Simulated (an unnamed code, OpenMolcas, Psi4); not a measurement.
# AlSiH4O: results and run times by method

AlSiH4O has 7 atoms, and is taken here with a charge of −1 and with spin multiplicity 1. A run at the CCSD(T)/aug-cc-pVDZ level (113 basis functions) needed 37 s in the unnamed code, on 1 thread of an Arm Neoverse V1.

Neighbour distances: Si–O 1.63 Å, Al–O 1.69 Å, Si–H 1.49 Å, Al–H 1.61 Å. Single points, computed with the unnamed code. Settings: aug-cc-pVDZ (113 functions). Hardware for each run: 1 thread of an Arm Neoverse V1.

| Method | Energy (hartree) | Correlation energy (hartree) | HOMO–LUMO gap (eV) | Wall time | Notes |
| --- | --- | --- | --- | --- | --- |
| PBE | −609.23216 | – | 0.98 | 13 s |  |
| SVWN5 | −606.82953 | – | 1.08 | 9.3 s |  |
| r²SCAN | −609.51607 | – | 1.38 | 25 s |  |
| HF | −608.09684 | – | 4.01 | 6.3 s |  |
| B3LYP | −609.66150 | – | 1.65 | 17 s |  |
| PBE0 | −609.28834 | – | 1.92 | 15 s |  |
| ωB97M-V | −609.54395 | – | 3.82 | 2.6 min |  |
| B2PLYP | −609.30476 | – | – | 26 s | 11 frozen orbitals |
| MP2 | −608.48020 | −0.38336 | – | 7.5 s | 11 frozen orbitals |
| RPA@PBE | −608.73462 | −0.67500 | – | 25 s | 11 frozen orbitals |
| CCSD(T) | −608.53430 | −0.43746 | – | 37 s | 11 frozen orbitals |

With matching settings and hardware, ωB97M-V took about 6.2 times as long as r²SCAN, B2PLYP about as long and MP2 about 0.30 times. A ratio under one can come from fewer iterations or a quieter host. No ratio to r²SCAN is drawn for RPA@PBE or CCSD(T), because of different settings or searches for a lower state. The highest filled level lies above zero in at least one run, where the extra charge is then held only by the finite basis. MP2 gives 88 % of the correlation energy of CCSD(T).

The geometry is the same as above. Single points, computed with OpenMolcas 26.06. Settings: aug-cc-pVDZ (113 functions). Each run used 1 thread of an Arm Neoverse V1.

| Method | Energy (hartree) | Correlation energy (hartree) | HOMO–LUMO gap (eV) | Notes |
| --- | --- | --- | --- | --- |
| PBE | −609.23216 | – | 0.98 |  |
| r²SCAN | −609.51609 | – | 1.38 |  |
| HF | −608.09684 | – | 4.01 |  |
| PBE0 | −609.28834 | – | 1.92 |  |
| B2PLYP | −609.30476 | – | – | 11 frozen orbitals |
| MP2 | −608.48020 | −0.38336 | – | 11 frozen orbitals |
| CCSD(T) | −608.53430 | −0.43746 | – | 11 frozen orbitals; Cholesky decomposition |

The highest filled level lies above zero in at least one run, where the extra charge is then held only by the finite basis.

The geometry is the same as above. Single points, computed with Psi4 1.11. Settings: aug-cc-pVDZ (113 functions).

| Method | Energy (hartree) | Correlation energy (hartree) | HOMO–LUMO gap (eV) | Notes |
| --- | --- | --- | --- | --- |
| r²SCAN | −609.51600 | – | 1.38 | also forces |
| HF | −608.09684 | – | 4.01 | also forces |
| PBE0 | −609.28834 | – | 1.92 | also forces |
| B2PLYP | −609.30474 | – | – | 11 frozen orbitals; density fitting for correlation |
| MP2 | −608.48020 | −0.38336 | – | 11 frozen orbitals |

No ratio to r²SCAN is drawn for PBE0, B2PLYP or MP2, since the runs differ in hardware or settings. The highest filled level lies above zero in at least one run, where the extra charge is then held only by the finite basis.

The CCSD(T) (unnamed code) run was launched with `dft run in.yaml --threads 1 --pin off --max-ram 3480MiB --events-out events.jsonl --progress --plain --runs-dir runs`.

Each time is the wall time of a single run on a shared host, where other jobs can slow it. The unnamed code was a development build of December 2026, and later builds may differ in speed. Unless noted, its times include a search for a lower state from other starts. The results hold for the settings shown, and need not be converged.
